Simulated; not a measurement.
# Timings for CW: PBE, CCSDT(Q) and more

CW has 2 atoms, and is taken here with a charge of +1 and with spin multiplicity 2. A run at the CCSDT(Q)/def2-TZVPP level (87 basis functions) finished in 79 s, on one NVIDIA H100 GPU and 2 threads of an AMD EPYC 7R13 (Zen 3). Every run below took under five minutes.

Neighbour distances: W–C 1.70 Å. Single points, computed with an electronic-structure code. Settings: core potential.

| Method | Basis | Energy (hartree) | Correlation energy (hartree) | Wall time | Hardware | Notes |
| --- | --- | --- | --- | --- | --- | --- |
| PBE | def2-TZVPP (87 functions) | −104.67040 | – | 14 s | 1 thread, AMD EPYC 7R13 (Zen 3) | unrestricted |
| r²SCAN | def2-TZVPP (87 functions) | −104.69246 | – | 33 s | 1 thread, AMD EPYC 7R13 (Zen 3) | unrestricted |
| HF | def2-TZVPP (87 functions) | −103.83340 | – | 9.5 s | 1 thread, AMD EPYC 7R13 (Zen 3) | unrestricted |
| B3LYP | def2-TZVPP (87 functions) | −104.70081 | – | 11 s | 1 thread, AMD EPYC 7R13 (Zen 3) | unrestricted |
| PBE0 | def2-TZVPP (87 functions) | −104.61896 | – | 13 s | 1 thread, AMD EPYC 7R13 (Zen 3) | unrestricted |
| ωB97M-V | def2-TZVPP (87 functions) | −104.56965 | – | 22 s | 1 thread, AMD EPYC 7R13 (Zen 3) | unrestricted |
| PBE-QIDH | def2-TZVPP (87 functions) | −104.41878 | – | 25 s | 1 thread, AMD EPYC 7R13 (Zen 3) | 5 frozen orbitals; unrestricted |
| MP2 | def2-SVP (46 functions) | −103.95010 | −0.17433 | 2.6 s | 1 thread, Intel Xeon Platinum 8488C (Sapphire Rapids) | 5 frozen orbitals; unrestricted; also forces |
| RPA@PBE | def2-TZVPP (87 functions) | −104.24208 | −0.46320 | 20 s | 1 thread, AMD EPYC 7R13 (Zen 3) | 5 frozen orbitals; unrestricted |
| CCSDT(Q) | def2-TZVPP (87 functions) | −104.11899 | −0.35123 | 79 s | 1 × NVIDIA H100 + 2 threads, AMD EPYC 7R13 (Zen 3) | 5 frozen orbitals; restricted open-shell |

No ratio to PBE/def2-TZVPP is drawn for the higher levels, because of different hardware or settings or searches for a lower state. ⟨S²⟩ of the unrestricted determinant reaches 2.49, against 0.75 for a pure spin state. The T1 diagnostic reaches 0.084, so coupled cluster is less dependable here than usual.

The CCSDT(Q)/def2-TZVPP run was launched with `dft run in.yaml --threads 2 --pin off --events-out ev --progress --plain --max-ram 24576MiB --backend cuda --devices 0, --max-vram 18GiB`.

Times are wall-clock times, each measured once on a host shared with other jobs, which makes it rough. Other jobs may have used the GPU too. The program was a development build of December 2026, and later builds may differ in speed. Unless noted, its times include a search for a lower state from other starts. Results belong to these settings; their convergence is not shown here.
